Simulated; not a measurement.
# The cost of calculations on CHAlCl

CHAlCl has 4 atoms, and is taken here as neutral and with spin multiplicity 2. A run at the CCSDT(Q)/cc-pVDZ level (55 basis functions) needed 93 s, on 1 thread of an Arm Neoverse V1.

Neighbour distances: C–Cl 1.73 Å, Al–C 1.98 Å, C–H 1.09 Å. Single points, computed with an electronic-structure code. Settings: cc-pVDZ (55 functions). Each run used 1 thread of an Arm Neoverse V1.

| Method | Energy (hartree) | Correlation energy (hartree) | Dipole (D) | Wall time | Notes |
| --- | --- | --- | --- | --- | --- |
| PBE | −740.88131 | – | – | 4.9 s | unrestricted |
| r²SCAN | −741.17433 | – | 1.24 | 15 s | unrestricted; also forces |
| HF | −739.80881 | – | – | 2.4 s | unrestricted |
| B3LYP | −741.29359 | – | – | 5.5 s | unrestricted |
| r²SCANh | −741.17009 | – | – | 15 s | unrestricted |
| ωB97M-V | −741.20675 | – | 1.13 | 12 s | unrestricted; also forces |
| B2PLYP | −740.94945 | – | – | 4.3 s | 11 frozen orbitals; unrestricted |
| MP2 | −740.10005 | −0.29123 | – | 6.0 s | 11 frozen orbitals; unrestricted; also forces |
| RPA@PBE | −740.29743 | −0.51458 | – | 9.5 s | 11 frozen orbitals; unrestricted |
| MRCISD+Q(9,9) | −740.14759 | – | – | 44 s | frozen core; restricted open-shell |
| CCSD(T) | −740.14935 | −0.34053 | – | 17 s | 11 frozen orbitals; unrestricted; also forces |
| CCSDT(Q) | −740.15129 | −0.34247 | – | 93 s | 11 frozen orbitals; unrestricted |

No ratio to PBE is drawn for the higher levels, because of different settings or searches for a lower state. CCSDT(Q) lies 1.94 millihartree below CCSD(T).

The CCSDT(Q) run was launched with `dft run in.yaml --threads 1 --pin off --events-out ev --progress --plain --max-ram 2393MiB`.

Times are wall-clock times, each measured once on a shared host, where other jobs can slow it. The program was a development build of December 2026, and later builds may differ in speed. Unless noted, its times include a search for a lower state from other starts. Results belong to these settings; their convergence is not shown here.
